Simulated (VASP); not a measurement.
# What PBEsol and r²SCAN cost for Ca3Y

The system is a crystal of composition Ca3Y. A relaxation of cell and atoms at the r²SCAN level (4 atoms, 5×5×5 k mesh) took 10 min in VASP, with 1 MPI rank on an Intel Xeon.

Starting cell: 4 atoms, space group Fm-3m, edges of 6.003 Å, angles of 60°, 38.25 Å³ per atom. Relaxations of cell and atoms, computed with VASP 6.6.1. Settings: a 5×5×5 k mesh; no spin polarisation.
- PBEsol (plane waves to 500 eV with PAW (Ca_sv, Y_sv)): 2.1 min with 1 MPI rank on an AMD EPYC (Zen 5); relaxed volume 36.54 Å³/atom, no gap
- r²SCAN (plane waves to 550 eV with PAW (Ca_sv, Y_sv)): 10 min with 1 MPI rank on an Intel Xeon; relaxed volume 38.97 Å³/atom, no gap

No cost ratio is given, since the runs differ in hardware and settings. The time of r²SCAN includes a first relaxation with PBE, which took 1.8 min.

Each step of the r²SCAN run was launched with `mpirun -np 1 vasp_std > vasp.out`.

Each time is the wall time of a single run on a host shared with other jobs, which makes it rough. Results belong to these settings; their convergence is not shown here.
